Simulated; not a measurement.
# CH4BS: results and run times by method

CH4BS (SMILES [BH]CS) has 7 atoms, and is taken here as neutral and with spin multiplicity 2. A run at the CCSD(T)/def2-TZVPP level (160 basis functions) took 64 s, on 2 threads of an Arm Neoverse V2. Every run below took under five minutes.

Neighbour distances include: C–S 1.81 Å, B–C 1.54 Å, S–H 1.34 Å, C–H 1.10 Å. Single points, computed with an electronic-structure code. Settings: def2-TZVPP (160 functions); unrestricted. Hardware for each run: 2 threads of an Arm Neoverse V2.

| Method | Energy (hartree) | Correlation energy (hartree) | Wall time | Notes |
| --- | --- | --- | --- | --- |
| PBE-D4 | −463.21706 | – | 2.6 s |  |
| r²SCAN-D4 | −463.41877 | – | 6.0 s |  |
| B3LYP-D4 | −463.52145 | – | 3.7 s |  |
| PBE0-D4 | −463.26513 | – | 3.8 s |  |
| ωB97M-V | −463.42108 | – | 12 s |  |
| CCSD(T) | −462.85196 | −0.48542 | 64 s | 7 frozen orbitals |

No ratio to PBE-D4 is drawn for the higher levels, because of different settings or searches for a lower state.

Neighbour distances at the start include: C–S 1.88 Å, B–C 1.54 Å, S–H 1.33 Å, C–H 1.09 Å. Geometry optimisations, computed with an electronic-structure code. Settings: unrestricted.

| Method | Basis | Energy (hartree) | Dipole (D) | Wall time | Hardware |
| --- | --- | --- | --- | --- | --- |
| r²SCAN-D4 | def2-SVP (66 functions) | −463.20722 | 2.36 | 13 s | 2 threads, Intel Xeon Platinum 8488C (Sapphire Rapids) |
| PBE0-D4 | def2-TZVP (123 functions) | −463.26361 | 2.29 | 24 s | 2 threads, Arm Neoverse V2 |

No ratio is drawn from the two times, since the runs differ in hardware and settings.

The CCSD(T)/def2-TZVPP run was launched with `dft run in.yaml --threads 2 --pin off --events-out ev --progress --plain --max-ram 4352MiB`.

Times are wall-clock times, each measured once on a shared host, where other jobs can slow it. The times of the program are those of a development build of December 2026. Unless noted, its times include a search for a lower state from other starts. Results belong to these settings; their convergence is not shown here.
